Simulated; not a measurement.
# How long does CCSD(T) take for ScS?

ScS has 2 atoms, and is taken here as neutral and with spin multiplicity 4, which need not be its ground state. A run at the CCSD(T)/def2-QZVPP level (163 basis functions) finished in 37 s, on one NVIDIA H100 GPU and 2 threads of an AMD EPYC 7R13 (Zen 3). Every run below took under a minute.

Neighbour distances: Sc–S 2.12 Å. Single points, run with an electronic-structure code. Settings: def2-QZVPP (163 functions); unrestricted.

| Method | Energy (hartree) | Correlation energy (hartree) | Wall time | Hardware | Notes |
| --- | --- | --- | --- | --- | --- |
| BLYP | −1158.86461 | – | 8.0 s | 1 × NVIDIA H100 + 2 threads, AMD EPYC 7R13 (Zen 3) |  |
| PBE | −1158.45120 | – | 9.0 s | 1 × NVIDIA H100 + 2 threads, AMD EPYC 7R13 (Zen 3) |  |
| B97M-V | −1158.54513 | – | 41 s | 1 × NVIDIA H100 + 2 threads, AMD EPYC 7R13 (Zen 3) |  |
| r²SCAN | −1158.78393 | – | 29 s | 1 × NVIDIA H100 + 2 threads, AMD EPYC 7R13 (Zen 3) |  |
| HF | −1157.29472 | – | 48 s | 1 thread, AMD EPYC 7R13 (Zen 3) |  |
| B3LYP | −1158.87821 | – | 6.0 s | 1 × NVIDIA H100 + 2 threads, AMD EPYC 7R13 (Zen 3) |  |
| PBE0 | −1158.51475 | – | 3.5 s | 1 × NVIDIA H100 + 2 threads, AMD EPYC 7R13 (Zen 3) |  |
| ωB97M-V | −1158.76893 | – | 9.0 s | 1 × NVIDIA H100 + 2 threads, AMD EPYC 7R13 (Zen 3) |  |
| B2PLYP | −1158.48318 | – | 8.5 s | 1 × NVIDIA H100 + 2 threads, AMD EPYC 7R13 (Zen 3) | 14 frozen orbitals |
| CCSD(T) | −1157.51505 | −0.22032 | 37 s | 1 × NVIDIA H100 + 2 threads, AMD EPYC 7R13 (Zen 3) | 14 frozen orbitals |

No ratio to PBE is drawn for the higher levels, because of searches for a lower state.

The CCSD(T) run was launched with `dft run in.yaml --threads 2 --pin off --events-out ev --progress --plain --max-ram 16896MiB --backend cuda --devices 0, --max-vram 18GiB`.

Each time is the wall time of a single run on a shared host, where other jobs can slow it. Other jobs may have used the GPU too. The times of the program are those of a development build of December 2026. Unless noted, its times include a search for a lower state from other starts. Results belong to these settings; their convergence is not shown here.
